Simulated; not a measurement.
# The cost of calculations on InAlSiNH6F

InAlSiNH6F has 11 atoms, and is taken here with a charge of −1 and with spin multiplicity 2. A run at the B97/ANO-RCC-VTZP level (280 basis functions) needed 91 s, on 4 threads of an Arm Neoverse V1. Every run below took under five minutes.

Neighbour distances include: In–N 2.07 Å, Al–F 1.65 Å, Si–N 1.73 Å, Al–N 1.77 Å. Single points, computed with an electronic-structure code. Settings: unrestricted. Each run used 4 threads of an Arm Neoverse V1.

| Method | Basis | Energy (hartree) | Wall time | Notes |
| --- | --- | --- | --- | --- |
| SVWN5 | STO-3G (61 functions) | −6357.43708 | 0.85 s |  |
| B97 | ANO-RCC-VTZP (280 functions) | −6572.18049 | 91 s | also forces |
| CAM-B3LYP | def2-SVPD (171 functions) | −880.03796 | 13 s | core potential; also forces |

No ratio to SVWN5/STO-3G is drawn for B97/ANO-RCC-VTZP or CAM-B3LYP/def2-SVPD, since the runs differ in settings.

The B97/ANO-RCC-VTZP run was launched with `dft run in.yaml --threads 4 --pin off --events-out ev --progress --plain --max-ram 10444MiB`.

Times are wall-clock times, each measured once on a shared host, where other jobs can slow it. The program was a development build of December 2026, and later builds may differ in speed. Unless noted, its times include a search for a lower state from other starts. The results hold for the settings shown, and need not be converged.
